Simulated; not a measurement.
# The cost of calculations on Ta4In3

The system is a crystal of composition Ta4In3. A run at the r²SCAN level (7 atoms, 6×6×6 k mesh) finished in 19 s, on 1 thread of an Intel Xeon Platinum 8375C (Ice Lake).

Starting cell: 7 atoms, space group P6/mmm, edges of 5.986, 5.986 and 5.347 Å, angles of 90°, 90° and 120°, 23.70 Å³ per atom. Relaxation of cell and atoms, computed with an electronic-structure code. Settings: plane waves to 420 eV with PAW; a 3×3×3 k mesh; no spin polarisation. PBE took 15 s on 1 thread of an Intel Xeon Platinum 8375C (Ice Lake). Result: relaxed volume 22.89 Å³/atom, no gap.

Another cell: 7 atoms, space group P6/mmm, edges of 5.470, 5.470 and 5.273 Å, angles of 90°, 90° and 120°, 19.52 Å³ per atom. Single point with forces and stress, run with an electronic-structure code. Settings: plane waves to 500 eV with PAW; a 6×6×6 k mesh; no spin polarisation. r²SCAN took 19 s on 1 thread of an Intel Xeon Platinum 8375C (Ice Lake). Result: no gap, pressure −3.1 GPa.

The r²SCAN run was launched with `dft run input.yaml --threads 1 --pin off --max-ram 2560MiB --backend cpu --events-out ev --progress --plain --runs-dir out`.

Times are wall-clock times, each measured once on a shared host, where other jobs can slow it. The times of the program are those of a development build of December 2026. Results belong to these settings; their convergence is not shown here.
